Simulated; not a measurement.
# What r²SCAN and CCSD(T) cost for C4H9NSeSi

C4H9NSeSi (SMILES CCC(C#N)[SiH2][SeH]) has 16 atoms, and is taken here as neutral and with spin multiplicity 1. A run at the CCSD(T)/def2-SVP level (165 basis functions) needed 72 s, on 4 threads of an Arm Neoverse V1. Every run below took under five minutes.

Neighbour distances include: Si–Se 2.29 Å, Si–C 1.92 Å, C–N 1.17 Å, C–C 1.45 to 1.55 Å. Single points, run with an electronic-structure code. Each one ran with 4 threads of an Arm Neoverse V1.
- MP2 (def2-TZVPP, 371 functions; 19 frozen orbitals): 16 s; energy −2901.31271 hartree, correlation energy −1.25856 hartree
- CCSD(T) (def2-SVP, 165 functions; 19 frozen orbitals): 72 s; energy −2900.56254 hartree, correlation energy −1.14443 hartree

No cost ratio is given, since the runs differ in settings.

Another geometry was used too. Neighbour distances include: Si–Se 2.28 Å, Si–C 1.93 Å, C–N 1.15 Å, C–C 1.43 to 1.53 Å. Single point, run with an electronic-structure code. Settings: def2-SVP (165 functions); no search from other starts. r²SCAN-D4 took 2.5 s on 4 threads of an Arm Neoverse V1. Result: energy −2902.95319 hartree.

The CCSD(T)/def2-SVP run was launched with `dft run input.yaml --threads 4 --pin off --max-ram 7830MiB --events-out events.jsonl --progress --plain --runs-dir runs`.

Each time is the wall time of a single run on a shared host, where other jobs can slow it. The times of the program are those of a development build of December 2026. Unless noted, its times include a search for a lower state from other starts. Results belong to these settings; their convergence is not shown here.
